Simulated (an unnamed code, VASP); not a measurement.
# The cost of calculations on Nb2O5

The system is a crystal of composition Nb2O5. A run at the HSE06 level (14 atoms, 4×4×4 k mesh) finished in 2.3 min in the unnamed code, on 4 threads of an Intel Xeon at 2.3 GHz.

Cell: 14 atoms, space group C2/c, edges of 6.844, 6.844 and 5.553 Å, angles of 103.4°, 103.4° and 41.8°, 12.00 Å³ per atom. Single points with forces and stress, computed with the unnamed code. Settings: no spin polarisation.

| Method | Basis | k mesh | Gap (eV) | Pressure (GPa) | Largest force (eV/Å) | Wall time | Hardware |
| --- | --- | --- | --- | --- | --- | --- | --- |
| PBEsol | PAW (an earlier set), 420 eV | 4×4×4 | 2.68 | 0.0 | 0.002 | 6.3 s | 3 threads, Intel Xeon at 2.3 GHz |
| r²SCAN | PAW (an earlier set), 500 eV | 6×6×4 | 3.09 | 1.5 | 0.202 | 4.5 s | 8 threads, AMD EPYC 9R45 (Zen 5) |
| HSE06 | PAW (an earlier set), 420 eV | 4×4×4 | 4.12 | −2.0 | 0.534 | 2.3 min | 4 threads, Intel Xeon at 2.3 GHz |

No ratio to PBEsol is drawn for r²SCAN or HSE06, since the runs differ in hardware and settings. The gap is 1.44 eV wider with HSE06 than with PBEsol.

Starting cell: 14 atoms, space group C2/c, edges of 6.900, 6.900 and 5.634 Å, angles of 103.5°, 103.5° and 41.8°, 12.37 Å³ per atom. Relaxations of cell and atoms, computed with the unnamed code. Settings: a 6×6×4 k mesh; no spin polarisation.

| Method | Basis | Relaxed volume (Å³/atom) | Gap (eV) | Wall time | Hardware | Notes |
| --- | --- | --- | --- | --- | --- | --- |
| PBE | PAW (an earlier set), 420 eV | 12.47 | 2.63 | 2.6 min | 4 threads, Intel Xeon at 2.6 GHz (Ice Lake) |  |
| r²SCAN | PAW (an earlier set), 500 eV | 12.07 | 3.11 | 2.2 min | 4 threads, Intel Xeon at 2.3 GHz | also fields on a grid |

No ratio is drawn from the two times, since the runs differ in hardware and settings.

Another cell: 14 atoms, space group C2/c, edges of 6.851, 6.851 and 5.584 Å, angles of 103.5°, 103.5° and 41.8°, 12.08 Å³ per atom. Single points with forces and stress, run with VASP 6.6.1. Settings: plane waves to 520 eV with PAW (Nb_sv, O); a 2×2×2 k mesh; no spin polarisation.

| Method | Gap (eV) | Pressure (GPa) | Largest force (eV/Å) | Notes |
| --- | --- | --- | --- | --- |
| HSE06 | 4.20 | −3.8 | 0.391 | PRECFOCK = Fast |
| PBE0 | 5.00 | −4.0 | 0.388 | PRECFOCK = Fast |

The HSE06 (unnamed code) run was launched with `dft run input.yaml --threads 4 --pin off --max-ram 6144MiB --backend cpu --events-out ev --progress --plain --runs-dir out`.

Each time is the wall time of a single run on a host shared with other jobs, which makes it rough. The times of the unnamed code are those of a development build of December 2026. Gaps are read on the k mesh, which can miss the band edges. Results belong to these settings; their convergence is not shown here.
